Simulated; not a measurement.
# What r²SCAN and CCSD(T) cost for CH9GeNSi3

CH9GeNSi3 (SMILES N#C[SiH2][SiH]([SiH3])[GeH3]) has 15 atoms, and is taken here as neutral and with spin multiplicity 1. A run at the CCSD(T)/def2-SVP level (159 basis functions) needed 2.3 min, on 2 threads of an Intel Xeon at 2.5 GHz (Skylake/Cascade Lake).

Neighbour distances include: Ge–Si 2.39 Å, Si–Si 2.35 Å, Si–C 1.86 Å, C–N 1.17 Å. Single points, computed with an electronic-structure code. Each run used 2 threads of an Intel Xeon at 2.5 GHz (Skylake/Cascade Lake).
- MP2 (def2-TZVPP, 362 functions; 26 frozen orbitals): 79 s; energy −3040.76255 hartree, correlation energy −0.97450 hartree
- CCSD(T) (def2-SVP, 159 functions; 26 frozen orbitals): 2.3 min; energy −3040.02352 hartree, correlation energy −0.91608 hartree

No cost ratio is given, since the runs differ in settings.

Another geometry was used too. Neighbour distances include: Ge–Si 2.36 Å, Si–Si 2.33 to 2.34 Å, Si–C 1.87 Å, C–N 1.15 Å. Single point, run with an electronic-structure code. Settings: def2-SVP (159 functions); no search from other starts. r²SCAN-D4 took 9.3 s on 2 threads of an Intel Xeon at 2.5 GHz (Skylake/Cascade Lake). Result: energy −3042.98518 hartree, HOMO–LUMO gap 6.08 eV.

The CCSD(T)/def2-SVP run was launched with `dft run input.yaml --threads 2 --pin off --max-ram 5220MiB --events-out events.jsonl --progress --plain --runs-dir runs`.

Each time is the wall time of a single run on a shared host, where other jobs can slow it. The times of the program are those of a development build of December 2026. Unless noted, its times include a search for a lower state from other starts. Results belong to these settings; their convergence is not shown here.
